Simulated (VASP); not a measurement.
# The cost of calculations on BaMnO3

The system is a crystal of composition BaMnO3. A run at the r²SCAN level (10 atoms, 6×6×6 k mesh) finished in 32 min in VASP, with 1 MPI rank on an Intel Xeon.

Cell: 10 atoms, space group P6_3mc, edges of 5.721, 5.721 and 4.882 Å, angles of 90°, 90° and 120°, 13.84 Å³ per atom. Single points with forces, stress and populations, run with VASP 6.6.1. Settings: a 6×6×6 k mesh; spin-polarised. Each one ran with 1 MPI rank on an Intel Xeon.

| Method | Basis | Gap (eV) | Pressure (GPa) | Largest force (eV/Å) | Net moment (μB) | Wall time | Notes |
| --- | --- | --- | --- | --- | --- | --- | --- |
| LDA | PAW (Ba_sv, Mn_pv, O), 600 eV | 1.49 | −9.2 | 0.395 | 0.00 | 7.5 min |  |
| r²SCAN | PAW (Ba_sv, Mn_pv, O), 660 eV | 1.22 | 0.1 | 0.028 | 6.00 | 32 min | also fields on a grid |

No cost ratio is given, since the runs differ in settings. The time of r²SCAN includes a first step with PBE, which took 11 min.

Each step of the r²SCAN run was launched with `mpirun -np 1 vasp_std > vasp.out`.

Times are wall-clock times, each measured once on a shared host, where other jobs can slow it. Gaps are read on the k mesh, which can miss the band edges. The results hold for the settings shown, and need not be converged.
